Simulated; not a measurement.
# C3H6FIn: results and run times by method

C3H6FIn (SMILES C=[CH][In]([CH3])[F]) has 11 atoms, and is taken here as neutral and with spin multiplicity 1. A run at the CCSD(T)/def2-TZVPP level (258 basis functions) needed 91 s, on 4 threads of an AMD EPYC 9R45 (Zen 5). Every run below took under five minutes.

Neighbour distances: In–F 1.98 Å, In–C 2.11 to 2.13 Å, C–C 1.33 Å, C–H 1.09 Å. Single points, computed with an electronic-structure code. Settings: core potential. Each run used 4 threads of an AMD EPYC 9R45 (Zen 5).

| Method | Basis | Energy (hartree) | Correlation energy (hartree) | HOMO–LUMO gap (eV) | Dipole (D) | Wall time | Notes |
| --- | --- | --- | --- | --- | --- | --- | --- |
| LDA | def2-TZVPP (258 functions) | −405.92177 | – | 4.28 | – | 0.65 s |  |
| BLYP-D4 | def2-TZVPP (258 functions) | −407.90382 | – | 4.32 | – | 1.0 s |  |
| B97M-V | def2-TZVPP (258 functions) | −407.96559 | – | 4.76 | – | 3.1 s |  |
| r²SCAN-D4 | def2-TZVPP (258 functions) | −407.95549 | – | 4.82 | 3.41 | 1.9 s | also forces |
| HSE06-D4 | def2-TZVPP (258 functions) | −407.74533 | – | 5.65 | – | 1.5 s |  |
| PBE0-D4 | def2-TZVPP (258 functions) | −407.75845 | – | 6.41 | – | 1.4 s |  |
| ωB97X-V | def2-TZVPP (258 functions) | −407.90874 | – | 10.55 | – | 3.2 s |  |
| PBE-QIDH | def2-TZVPP (258 functions) | −407.51909 | – | – | – | 2.5 s | 8 frozen orbitals |
| MP2 | def2-QZVPP (490 functions) | −407.13520 | −1.28991 | – | – | 9.5 s | 8 frozen orbitals |
| RPA@PBE | def2-TZVPP (258 functions) | −407.39044 | −1.62305 | – | – | 3.5 s | 8 frozen orbitals |
| CCSD(T) | def2-TZVPP (258 functions) | −406.94127 | −1.10781 | – | – | 91 s | 8 frozen orbitals |

With matching settings and hardware, PBE-QIDH/def2-TZVPP took about 2.5 times as long as BLYP-D4/def2-TZVPP, RPA@PBE/def2-TZVPP about 3.5 times and CCSD(T)/def2-TZVPP about 91 times. No ratio to BLYP-D4/def2-TZVPP is drawn for r²SCAN-D4/def2-TZVPP or MP2/def2-QZVPP, since the runs differ in settings.

The CCSD(T)/def2-TZVPP run was launched with `dft run in.yaml --threads 4 --pin off --events-out ev --progress --plain --max-ram 10444MiB`.

Each time is the wall time of a single run on a shared host, where other jobs can slow it. The times of the program are those of a development build of December 2026. Unless noted, its times include a search for a lower state from other starts. Results belong to these settings; their convergence is not shown here.
